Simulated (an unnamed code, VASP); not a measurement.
# Ge3Si at 5 levels of theory: results, times and hardware

The system is a crystal of composition Ge3Si. A run at the G₀W₀@PBE level (4 atoms, 4×4×4 k mesh) took 74 min in VASP, with 1 MPI rank on an Intel Xeon (Emerald Rapids).

Cell: 4 atoms, space group R3m, edges of 6.861 Å, angles of 33.6°, 22.04 Å³ per atom. Single points, run with VASP 6.6.1. Settings: no spin polarisation.

| Method | Basis | k mesh | Gap (eV) | Pressure (GPa) | Largest force (eV/Å) | Wall time | Hardware | Notes |
| --- | --- | --- | --- | --- | --- | --- | --- | --- |
| PBE | PAW (Ge_d, Si), 520 eV | 8×8×8 | 0.39 | 2.6 | 0.065 | 3.9 min | 1 MPI rank, AMD EPYC 9R45 (Zen 5) | also forces and stress |
| r²SCAN | PAW (Ge_d, Si), 520 eV | 8×8×8 | 0.64 | 0.1 | 0.013 | 17 min | 1 MPI rank, AMD EPYC 9R45 (Zen 5) | also forces and stress |
| HSE06 | PAW (Ge_d, Si), 520 eV | 4×4×4 | 1.01 | 0.4 | 0.022 | 3.4 h | 2 MPI ranks, Intel Xeon Platinum 8259CL (Cascade Lake) | also forces and stress |
| G₀W₀@PBE | PAW (Ge_d_GW, Si_GW), 500 eV | 4×4×4 | 0.94 | – | – | 74 min | 1 MPI rank, Intel Xeon (Emerald Rapids) | 286 bands; screening to 120 eV; PRECFOCK = Fast |
| G₀W₀@PBEsol | PAW (Ge_d_GW, Si_GW), 500 eV | 4×4×4 | 0.76 | – | – | 23 min | 1 MPI rank, Intel Xeon | 53 bands; screening to 60 eV; PRECFOCK = Fast |

No ratio to PBE is drawn for the higher levels, because of different hardware or settings or possibly different loads on the hosts. The gap is 0.25 eV wider with r²SCAN than with PBE. The 0.94 eV of G₀W₀@PBE is a quasiparticle gap; its starting point has 0.38 eV. The times of r²SCAN and HSE06 include a first step with PBE, which took 3.3 min and 58 s. Of the 23 min for G₀W₀@PBEsol, the GW step itself took 17 min.

The cell is the same as above. Single points, computed with the unnamed code. Settings: no spin polarisation.

| Method | Basis | k mesh | Gap (eV) | Pressure (GPa) | Largest force (eV/Å) | Notes |
| --- | --- | --- | --- | --- | --- | --- |
| PBE | PAW, 420 eV | 8×8×8 | 0.38 | 2.7 | 0.061 | also forces, stress and bands on a path |
| r²SCAN | PAW, 500 eV | 6×6×6 | 0.65 | 0.0 | 0.002 | also forces and stress |
| HSE06 | PAW, 420 eV | 4×4×4 | 1.00 | 0.5 | 0.014 | also forces, stress and fields on a grid |
| G₀W₀@PBE | PAW, 420 eV | 4×4×4 | 0.86 | – | – | 331 empty bands; screening to 140 eV; contour deformation |

No ratio to PBE is drawn for r²SCAN, HSE06 or G₀W₀@PBE, since the runs differ in hardware or settings. The 0.86 eV of G₀W₀@PBE is a quasiparticle gap; its starting point has 0.38 eV.

Starting cell: 4 atoms, space group R3m, edges of 6.952 Å, angles of 33.6°, 22.87 Å³ per atom. Relaxation of cell and atoms, computed with VASP 6.6.1. Settings: plane waves to 600 eV with PAW (Ge_d, Si); a 6×6×6 k mesh; no spin polarisation. r²SCAN took 64 min with 1 MPI rank on an Intel Xeon. Result: relaxed volume 22.05 Å³/atom, gap 0.63 eV.

The time of r²SCAN includes a first step with PBE, which took 3.0 min.

Each step of the G₀W₀@PBE (VASP) run was launched with `mpirun -np 1 vasp_std > vasp.out`.

Each time is the wall time of a single run on a host shared with other jobs, which makes it rough. The unnamed code was a development build of December 2026. Gaps are read on the k mesh, which can miss the band edges. Results belong to these settings; their convergence is not shown here.
